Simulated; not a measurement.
# What PBE and PBE-QIDH cost for C4H20N4NiO2

C4H20N4NiO2 has 31 atoms, and is taken here with a charge of +3 and with spin multiplicity 4, which need not be its ground state. A run at the PBE-QIDH/def2-TZVP level (475 basis functions) finished in 10 s, on one NVIDIA H100 GPU and 2 threads of an AMD EPYC 7R13 (Zen 3), building on an earlier run.

Neighbour distances include: Ni–O 2.20 Å, Ni–N 2.11 Å, C–N 1.49 Å, C–C 1.52 Å. Single points, computed with an electronic-structure code. Settings: def2-TZVP (475 functions); unrestricted; no search from other starts; density fitting. Each run used one NVIDIA H100 GPU and 2 threads of an AMD EPYC 7R13 (Zen 3).
- BLYP-D4 (started from an earlier run): 11 s; energy −2041.39511 hartree
- PBE-D4 (started from an earlier run): 15 s; energy −2040.59487 hartree
- r²SCAN-D4 (started from an earlier run): 9.5 s; energy −2041.16727 hartree
- B3LYP-D4 (started from an earlier run): 8.1 s; energy −2041.53870 hartree
- PBE0-D4: 11 s; energy −2040.62030 hartree
- PBE-QIDH (15 frozen orbitals; started from an earlier run): 10 s; energy −2040.31032 hartree

No ratio to PBE-D4 is drawn for the higher levels, because of different settings or a start from an earlier run.

The PBE-QIDH run was launched with `dft run in.yaml --threads 2 --pin off --events-out ev --progress --plain --max-ram 22528MiB --backend cuda --devices 0, --max-vram 18GiB`.

Each time is the wall time of a single run on a host shared with other jobs, which makes it rough. Other jobs may have used the GPU too. The times of the program are those of a development build of December 2026. The results hold for the settings shown, and need not be converged.
